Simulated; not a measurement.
# How long does CCSD(T) take for CH5GaO3?

CH5GaO3 has 10 atoms, and is taken here as neutral and with spin multiplicity 1. A run at the CCSD(T)/def2-SVP level (113 basis functions) needed 27 s, on 2 threads of an Intel Xeon at 2.5 GHz (Skylake/Cascade Lake). Every run below took under a minute.

Neighbour distances include: Ga–O 1.79 to 2.18 Å, C–O 1.22 Å, Ga–H 1.55 Å, O–H 0.96 to 0.97 Å. Single points, run with an electronic-structure code. Each one ran with 2 threads of an Intel Xeon at 2.5 GHz (Skylake/Cascade Lake).

| Method | Basis | Energy (hartree) | Correlation energy (hartree) | HOMO–LUMO gap (eV) | Dipole (D) | Wall time | Notes |
| --- | --- | --- | --- | --- | --- | --- | --- |
| PBE0 | def2-TZVPD (256 functions) | −2191.25510 | – | 5.43 | 4.55 | 18 s | also forces |
| MP2 | def2-TZVPP (242 functions) | −2189.90211 | −1.11825 | – | – | 15 s | 13 frozen orbitals |
| CCSD(T) | def2-SVP (113 functions) | −2189.16211 | −0.95882 | – | – | 27 s | 13 frozen orbitals |

No ratio to PBE0/def2-TZVPD is drawn for MP2/def2-TZVPP or CCSD(T)/def2-SVP, since the runs differ in settings.

Another geometry was used too. Neighbour distances include: Ga–O 1.71 to 2.21 Å, C–O 1.20 Å, Ga–H 1.51 Å, O–H 0.95 Å. Single point, run with an electronic-structure code. Settings: def2-SVP (113 functions); no search from other starts. r²SCAN-D4 took 4.2 s on 2 threads of an Intel Xeon at 2.5 GHz (Skylake/Cascade Lake). Result: energy −2191.06429 hartree.

The CCSD(T)/def2-SVP run was launched with `dft run input.yaml --threads 2 --pin off --max-ram 4350MiB --events-out events.jsonl --progress --plain --runs-dir runs`.

Each time is the wall time of a single run on a host shared with other jobs, which makes it rough. The program was a development build of December 2026, and later builds may differ in speed. Unless noted, its times include a search for a lower state from other starts. The results hold for the settings shown, and need not be converged.
